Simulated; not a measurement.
# What PBEsol and HSE06 cost for Ga32As31O

The system is a supercell of composition Ga32As31O with a charge of −1 per cell. A run at the HSE06 level (64 atoms, 1×1×1 shifted k mesh) finished in 66 s, on one NVIDIA GB300 GPU and 8 threads of an Arm Neoverse V2.

Cell: 64 atoms, edges of 11.320 Å, angles of 90°, 22.67 Å³ per atom. Single point with forces, populations and analysis of states, run with an electronic-structure code. Settings: plane waves to 420 eV with PAW; a 1×1×1 shifted k mesh; no spin polarisation; symmetry off. HSE06 took 66 s on one NVIDIA GB300 GPU and 8 threads of an Arm Neoverse V2. Result: gap 1.14 eV, largest force 0.120 eV/Å.

At one k point in this cell, the results of HSE06 may be off.

Starting cell: 64 atoms, edges of 11.320 Å, angles of 90°, 22.67 Å³ per atom. Its atoms' positions may differ from those above. Relaxation of the atoms, run with an electronic-structure code. Further output: populations. Settings: plane waves to 420 eV with PAW; a 1×1×1 shifted k mesh; no spin polarisation; symmetry off. PBEsol took 12 s on one NVIDIA GB300 GPU and 8 threads of an Arm Neoverse V2. Result: gap 0.74 eV.

The HSE06 run was launched with `dft run in.yaml --threads 8 --pin off --max-ram 118750MiB --runs-dir r --events-out ev --progress --plain --backend cuda --devices 0,`.

Times are wall-clock times, each measured once on a shared host, where other jobs can slow it. Other jobs may have used the GPU too. The program was a development build of December 2026, and later builds may differ in speed. Gaps lie between the cell's highest filled and lowest empty level on the k mesh. Results belong to these settings; their convergence is not shown here.
